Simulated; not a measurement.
# IrN2 at 4 levels of theory: results, times and hardware

IrN2 (SMILES N#[N+][Ir-]) has 3 atoms, and is taken here as neutral and with spin multiplicity 2. A geometry optimisation at the B2PLYP/def2-TZVPP level (118 basis functions) finished in 2.3 min, on 2 threads of an Arm Neoverse N1. Every run below took under five minutes.

Neighbour distances at the start: Ir–N 1.80 Å, N–N 1.11 Å. Geometry optimisations, run with an electronic-structure code. Settings: def2-TZVPP (118 functions); unrestricted; core potential. Each one ran with 2 threads of an Arm Neoverse N1.

| Method | Energy (hartree) | Dipole (D) | Wall time | Notes |
| --- | --- | --- | --- | --- |
| PBE-D4 | −213.79636 | 2.41 | 61 s |  |
| r²SCAN-D4 | −213.84816 | 2.36 | 2.8 min |  |
| B3LYP-D4 | −213.89823 | 2.10 | 33 s |  |
| B2PLYP | −213.64823 | – | 2.3 min | 2 frozen orbitals |

No ratio to PBE-D4 is drawn for r²SCAN-D4, B3LYP-D4 or B2PLYP, because of possibly different numbers of steps.

The B2PLYP run was launched with `dft run input.yaml --threads 2 --pin off --max-ram 5120MiB --backend cpu --events-out ev --progress --plain --runs-dir out`.

Each time is the wall time of a single run on a shared host, where other jobs can slow it. The times of the program are those of a development build of December 2026. Unless noted, its times include a search for a lower state from other starts. The results hold for the settings shown, and need not be converged.
